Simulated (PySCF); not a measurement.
# Timings for COYb: BP86 and M06-L

COYb has 3 atoms, and is taken here with a charge of +3 and with spin multiplicity 1. A run at the M06-L level (61 basis functions) needed 1.9 s in PySCF, on 2 threads of an Arm Neoverse V1, building on an earlier run. Every run below took under ten seconds.

Neighbour distances: Yb–C 2.50 Å, C–O 1.11 Å. Single points with forces, run with PySCF 2.14.0. Settings: Yb lcecp-1-SVP with ECP59, C def2-SVP, O def2-SVP (61 functions); density fitting; 13 f electrons in the core, outside the multiplicity; started from an earlier run. Hardware for each run: 2 threads of an Arm Neoverse V1.
- BP86: 1.5 s; energy −151.22465 hartree, HOMO–LUMO gap 5.09 eV
- M06-L: 1.9 s; energy −151.19759 hartree, HOMO–LUMO gap 5.83 eV

No cost ratio is given, because of a start from an earlier run.

The M06-L run was launched with `OMP_NUM_THREADS=2 python run.py`.

Each time is the wall time of a single run on a shared host, where other jobs can slow it. Results belong to these settings; their convergence is not shown here.
